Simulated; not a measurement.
# C3H8Te at 9 levels of theory: results, times and hardware

C3H8Te has 12 atoms, and is taken here with a charge of +1 and with spin multiplicity 2. A run at the CCSD(T)/def2-SVP level (108 basis functions) finished in 7.0 min, on 1 thread of an Arm Neoverse V1.

Neighbour distances: C–Te 2.17 Å, C–C 1.51 to 1.52 Å, Te–H 1.66 Å, C–H 1.09 to 1.10 Å. Single points, run with an electronic-structure code. Settings: def2-SVP (108 functions); unrestricted; core potential. Each run used 1 thread of an Arm Neoverse V1.

| Method | Energy (hartree) | Correlation energy (hartree) | Wall time | Notes |
| --- | --- | --- | --- | --- |
| PBE | −386.57339 | – | 21 s |  |
| SVWN5 | −385.22348 | – | 13 s |  |
| r²SCAN | −386.78086 | – | 44 s |  |
| HF | −384.89122 | – | 11 s |  |
| B3LYP | −386.84574 | – | 28 s |  |
| BHLYP | −386.61665 | – | 25 s |  |
| PBE0 | −386.61875 | – | 32 s |  |
| MP2 | −385.42855 | −0.53733 | 12 s | 7 frozen orbitals |
| CCSD(T) | −385.50443 | −0.61321 | 7.0 min | 7 frozen orbitals |

No ratio to PBE is drawn for the higher levels, because of different settings or searches for a lower state. MP2 gives 88 % of the correlation energy of CCSD(T).

The CCSD(T) run was launched with `dft run job.yaml --threads 1 --pin off --max-ram 2610MiB --events-out events.jsonl --progress --plain --runs-dir runs`.

Each time is the wall time of a single run on a host shared with other jobs, which makes it rough. The times of the program are those of a development build of December 2026. Unless noted, its times include a search for a lower state from other starts. The results hold for the settings shown, and need not be converged.
